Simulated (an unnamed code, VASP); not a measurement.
# LiHfH5: results and run times by method

The system is a crystal of composition LiHfH5. A relaxation of cell and atoms at the r²SCAN+rVV10 level (7 atoms, 8×8×8 k mesh) finished in 34 s in the unnamed code, on 4 threads of an Arm Neoverse V2.

Starting cell: 7 atoms, space group Immm, edges of 4.854 Å, angles of 137.6°, 119.2° and 76.9°, 9.36 Å³ per atom. Relaxation of cell and atoms, run with the unnamed code. Further output: fields on a grid. Settings: plane waves to 500 eV with PAW; an 8×8×8 k mesh; no spin polarisation. r²SCAN+rVV10 took 34 s on 4 threads of an Arm Neoverse V2. Result: relaxed volume 9.52 Å³/atom, no gap.

The cell is the same as at the start above. Single point with forces, stress and fields on a grid, computed with VASP 6.6.1. Settings: plane waves to 750 eV with PAW (H, Hf_pv, Li_sv); an 8×8×8 k mesh; no spin polarisation; PBEsol. Result: no gap, pressure −0.2 GPa, largest force 0.029 eV/Å.

The r²SCAN+rVV10 run was launched with `dft run input.yaml --threads 4 --pin off --max-ram 4608MiB --backend cpu --events-out ev --progress --plain --runs-dir out`.

Each time is the wall time of a single run on a shared host, where other jobs can slow it. The times of the unnamed code are those of a development build of December 2026. The results hold for the settings shown, and need not be converged.
